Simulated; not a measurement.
Timings for AlGeNHCl: r²SCAN, CCSD(T) and more

AlGeNHCl has 5 atoms, and is taken here as neutral and with spin multiplicity 1. A run at the CCSD(T)/def2-TZVP level (159 basis functions) took 37 s, on 2 threads of an Arm Neoverse V1.

Neighbour distances: Ge–Cl 2.31 Å, Ge–N 1.81 Å, Al–N 1.89 Å, N–H 1.02 Å. Single points, run with an electronic-structure code. Each run used 2 threads of an Arm Neoverse V1.

Method   Basis                       Energy (hartree)  Correlation energy (hartree)  HOMO–LUMO gap (eV)  Dipole (D)  Wall time  Notes
PBE0     def2-TZVPD (189 functions)  −2834.52200       –                             3.59                2.99        7.5 s      also forces
CCSD(T)  def2-TZVP (159 functions)   −2832.67594       −0.73573                      –                   –           37 s       20 frozen orbitals

No cost ratio is given, since the runs differ in settings.

Another geometry was used too. Neighbour distances: Ge–Cl 2.19 Å, Ge–N 1.87 Å, Al–N 1.81 Å, N–H 1.02 Å. Single point, computed with an electronic-structure code. Settings: def2-SVP (87 functions); no search from other starts. r²SCAN-D4 took 1.5 s on 2 threads of an Arm Neoverse V1. Result: energy −2834.43988 hartree.

The CCSD(T)/def2-TZVP run was launched with:
    dft run input.yaml --threads 2 --pin off --max-ram 4350MiB --events-out events.jsonl --progress --plain --runs-dir runs

Times are wall-clock times, each measured once on a shared host, where other jobs can slow it. The times of the program are those of a development build of December 2026. Unless noted, its times include a search for a lower state from other starts. The results hold for the settings shown, and need not be converged.
